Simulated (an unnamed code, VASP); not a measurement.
The cost of calculations on WS2

The system is a crystal of composition WS2. A run at the HSE06 level (3 atoms, 6×6×2 k mesh) finished in 14 min in VASP, with 1 MPI rank on an Intel Xeon 6975P-C (Granite Rapids).

Cell: 3 atoms, space group P-3m1, edges of 3.229, 3.229 and 5.994 Å, angles of 90°, 90° and 120°, 18.04 Å³ per atom. Single points with forces and stress, run with VASP 6.6.1. Settings: plane waves to 520 eV with PAW (S, W_sv); no spin polarisation. Each one ran with 1 MPI rank on an Intel Xeon 6975P-C (Granite Rapids).

Method  k mesh  Gap (eV)  Pressure (GPa)  Largest force (eV/Å)  Wall time
PBE     6×6×4   none      3.0             0.264                 8.4 s
r²SCAN  6×6×4   none      1.3             0.033                 62 s
HSE06   6×6×2   none      −1.7            0.249                 14 min

No ratio to PBE is drawn for r²SCAN or HSE06, because of different settings or possibly different loads on the hosts. The times of r²SCAN and HSE06 include a first step with PBE, which took 17 s and 5.9 s.

Starting cell: 3 atoms, space group P-3m1, edges of 3.162, 3.162 and 6.129 Å, angles of 90°, 90° and 120°, 17.70 Å³ per atom. Relaxation of cell and atoms, run with the unnamed code. Settings: plane waves to 500 eV with PAW; a 12×12×4 k mesh; no spin polarisation; r²SCAN+rVV10. Result: relaxed volume 18.02 Å³/atom, no gap.

Each step of the HSE06 run was launched with:
    mpirun -np 1 vasp_std > vasp.out

Times are wall-clock times, each measured once on a host shared with other jobs, which makes it rough. The 6×6×2 mesh is coarse, and a denser one would cost more. Results belong to these settings; their convergence is not shown here.
